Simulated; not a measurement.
What B97M-V and ωB97M-V cost for NaLiH2S

NaLiH2S has 5 atoms, and is taken here as neutral and with spin multiplicity 1. A run at the ωB97M-V/def2-TZVP level (95 basis functions) needed 9.0 s, on 1 thread of an Intel Xeon at 2.5 GHz (Skylake/Cascade Lake). Every run below took under ten seconds.

Neighbour distances: Li–S 2.43 Å, Na–Li 2.57 Å, S–H 1.32 to 1.33 Å, Li–H 1.69 Å. Single points, computed with an electronic-structure code. Settings: def2-TZVP (95 functions). Each run used 1 thread of an Intel Xeon at 2.5 GHz (Skylake/Cascade Lake).

Method   Energy (hartree)  Wall time
B97M-V   −569.06026        7.5 s
HF       −567.96634        0.73 s
ωB97M-V  −569.11790        9.0 s

On like hardware and at like settings, ωB97M-V took about 1.2 times as long as B97M-V.

The ωB97M-V run was launched with:
    dft run in.yaml --threads 1 --pin off --max-ram 2610MiB --events-out events.jsonl --progress --plain --runs-dir runs

Each time is the wall time of a single run on a host shared with other jobs, which makes it rough. The program was a development build of December 2026, and later builds may differ in speed. Unless noted, its times include a search for a lower state from other starts. Results belong to these settings; their convergence is not shown here.
